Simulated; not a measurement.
# Timings for WTe: PBE and r²SCAN

The system is a crystal of composition WTe. A run at the r²SCAN level (12 atoms, 6×6×8 k mesh) finished in 1.8 min, on 1 thread of an Intel Xeon 6975P-C (Granite Rapids).

Cell: 12 atoms, space group P6_3/m, edges of 9.557, 9.557 and 4.562 Å, angles of 90°, 90° and 120°, 30.08 Å³ per atom. Single points with forces and stress, computed with an electronic-structure code. Settings: a 6×6×8 k mesh; no spin polarisation. Each run used 1 thread of an Intel Xeon 6975P-C (Granite Rapids).
- PBE (plane waves to 420 eV with PAW; also bands on a path, DOS, populations and fields on a grid): 4.1 min; no gap, pressure 0.0 GPa, largest force 0.001 eV/Å
- r²SCAN (plane waves to 500 eV with PAW): 1.8 min; no gap, pressure −1.8 GPa, largest force 0.328 eV/Å

No ratio is drawn from the two times, since the runs differ in settings.

The r²SCAN run was launched with `dft run input.yaml --threads 1 --pin off --max-ram 2560MiB --backend cpu --events-out ev --progress --plain --runs-dir out`.

Times are wall-clock times, each measured once on a host shared with other jobs, which makes it rough. The program was a development build of December 2026, and later builds may differ in speed. Results belong to these settings; their convergence is not shown here.
